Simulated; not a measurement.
# C2H6ClNSi: results and run times by method

C2H6ClNSi has 11 atoms, and is taken here as neutral and with spin multiplicity 1. A run at the CCSD(T)/def2-TZVPP level (261 basis functions) needed 2.5 min, on 4 threads of an Arm Neoverse V1. Every run below took under five minutes.

Neighbour distances include: Si–Cl 2.16 Å, Si–C 2.06 Å, C–N 1.34 Å, C–C 1.40 Å. Single points, computed with an electronic-structure code. Hardware for each run: 4 threads of an Arm Neoverse V1.

| Method | Basis | Energy (hartree) | Correlation energy (hartree) | HOMO–LUMO gap (eV) | Dipole (D) | Wall time | Notes |
| --- | --- | --- | --- | --- | --- | --- | --- |
| PBE-D4 | def2-TZVPP (261 functions) | −883.85233 | – | 2.85 | 4.33 | 2.9 s | also forces |
| r²SCAN-D4 | def2-TZVPP (261 functions) | −884.21626 | – | 3.10 | 4.57 | 5.5 s | also forces |
| B3LYP-D4 | def2-TZVPP (261 functions) | −884.40479 | – | 4.13 | 4.56 | 5.5 s | also forces |
| PBE0-D4 | def2-TZVPP (261 functions) | −883.92350 | – | 4.48 | – | 3.3 s |  |
| ωB97X-V | def2-TZVPP (261 functions) | −884.18445 | – | 8.40 | – | 8.5 s |  |
| B2PLYP | def2-TZVPP (261 functions) | −883.97595 | – | – | – | 6.5 s | 13 frozen orbitals |
| MP2 | def2-QZVPP (491 functions) | −883.12569 | −0.92486 | – | – | 28 s | 13 frozen orbitals |
| CCSD(T) | def2-TZVPP (261 functions) | −883.12472 | −0.95164 | – | – | 2.5 min | 13 frozen orbitals |

With matching settings and hardware, r²SCAN-D4/def2-TZVPP took about 1.9 times as long as PBE-D4/def2-TZVPP, and B3LYP-D4/def2-TZVPP about 1.9 times. No ratio to PBE-D4/def2-TZVPP is drawn for the other higher levels, since the runs differ in settings.

The CCSD(T)/def2-TZVPP run was launched with `dft run in.yaml --threads 4 --pin off --events-out ev --progress --plain --max-ram 10444MiB`.

Each time is the wall time of a single run on a host shared with other jobs, which makes it rough. The program was a development build of December 2026, and later builds may differ in speed. Unless noted, its times include a search for a lower state from other starts. Results belong to these settings; their convergence is not shown here.
